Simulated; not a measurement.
What PBEsol and HSE06 cost for HfAl47N48

The system is a supercell of composition HfAl47N48. A run at the HSE06 level (96 atoms, 1×1×1 shifted k mesh) needed 32 s, on one NVIDIA GB200 GPU and 8 threads of an Arm Neoverse V2.

Cell: 96 atoms, edges of 9.341, 10.787 and 9.967 Å, angles of 90°, 10.46 Å³ per atom. Single point with forces, populations and analysis of states, computed with an electronic-structure code. Settings: plane waves to 420 eV with PAW; a 1×1×1 shifted k mesh; spin-polarised; symmetry off. HSE06 took 32 s on one NVIDIA GB200 GPU and 8 threads of an Arm Neoverse V2. Result: gap 1.47 eV, largest force 0.414 eV/Å, net moment 1.00 μB.

Starting cell: 96 atoms, edges of 9.341, 10.787 and 9.967 Å, angles of 90°, 10.46 Å³ per atom. Its atoms' positions may differ from those above. Relaxation of the atoms, computed with an electronic-structure code. Further output: populations. Settings: plane waves to 420 eV with PAW; a 1×1×1 shifted k mesh; spin-polarised; symmetry off. PBEsol took 17 s on one NVIDIA GB200 GPU and 8 threads of an Arm Neoverse V2. Result: gap 0.52 eV, net moment 1.00 μB.

The HSE06 run was launched with:
    dft run in.yaml --threads 8 --pin off --max-ram 118750MiB --runs-dir r --events-out ev --progress --plain --backend cuda --devices 0, --max-vram 170GiB

Each time is the wall time of a single run on a host shared with other jobs, which makes it rough. Other jobs may have used the GPU too. The times of the program are those of a development build of December 2026. With spin, its times can include a search for a lower state. Gaps lie between the cell's highest filled and lowest empty level on the k mesh. Results belong to these settings; their convergence is not shown here.
